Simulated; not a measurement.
# CH4OSeSi at 11 levels of theory: results, times and hardware

CH4OSeSi (SMILES OC1[SiH2][Se]1) has 8 atoms, and is taken here as neutral and with spin multiplicity 1. A run at the CCSD(T)/def2-TZVPP level (208 basis functions) needed 87 s, on 4 threads of an Arm Neoverse V1.

Neighbour distances include: Si–Se 2.22 Å, C–Se 2.08 Å, Si–C 1.85 Å, C–O 1.37 Å. Single points, run with an electronic-structure code. Hardware for each run: 4 threads of an Arm Neoverse V1.

| Method | Basis | Energy (hartree) | Correlation energy (hartree) | HOMO–LUMO gap (eV) | Dipole (D) | Wall time | Notes |
| --- | --- | --- | --- | --- | --- | --- | --- |
| LDA | def2-TZVPP (208 functions) | −2801.34267 | – | 4.12 | – | 1.1 s |  |
| revPBE-D4 | def2-TZVPP (208 functions) | −2806.55647 | – | 4.22 | – | 1.8 s |  |
| B97M-V | def2-TZVPP (208 functions) | −2806.29159 | – | 4.74 | – | 8.5 s |  |
| r²SCAN-D4 | def2-TZVPP (208 functions) | −2806.73303 | – | 4.68 | 1.60 | 4.2 s | also forces |
| HSE06-D4 | def2-TZVPP (208 functions) | −2806.29214 | – | 5.37 | – | 2.9 s |  |
| PBE0-D4 | def2-TZVPP (208 functions) | −2806.30144 | – | 6.14 | – | 2.6 s |  |
| ωB97X-V | def2-TZVPP (208 functions) | −2806.52078 | – | 10.41 | – | 7.0 s |  |
| PBE-QIDH | def2-TZVPP (208 functions) | −2805.87463 | – | – | – | 4.6 s | 16 frozen orbitals |
| MP2 | def2-QZVPP (393 functions) | −2805.07633 | −1.14120 | – | – | 16 s | 16 frozen orbitals |
| RPA@PBE | def2-TZVPP (208 functions) | −2805.08097 | −1.26585 | – | – | 3.9 s | 16 frozen orbitals |
| CCSD(T) | def2-TZVPP (208 functions) | −2804.73024 | −0.85653 | – | – | 87 s | 16 frozen orbitals |

At the same numerical settings on the same kind of machine, PBE-QIDH/def2-TZVPP took about 4.3 times as long as LDA/def2-TZVPP, RPA@PBE/def2-TZVPP about 3.7 times and CCSD(T)/def2-TZVPP about 83 times. No ratio to LDA/def2-TZVPP is drawn for r²SCAN-D4/def2-TZVPP or MP2/def2-QZVPP, since the runs differ in settings.

The CCSD(T)/def2-TZVPP run was launched with `dft run in.yaml --threads 4 --pin off --events-out ev --progress --plain --max-ram 10444MiB`.

Each time is the wall time of a single run on a shared host, where other jobs can slow it. The program was a development build of December 2026, and later builds may differ in speed. Unless noted, its times include a search for a lower state from other starts. The results hold for the settings shown, and need not be converged.
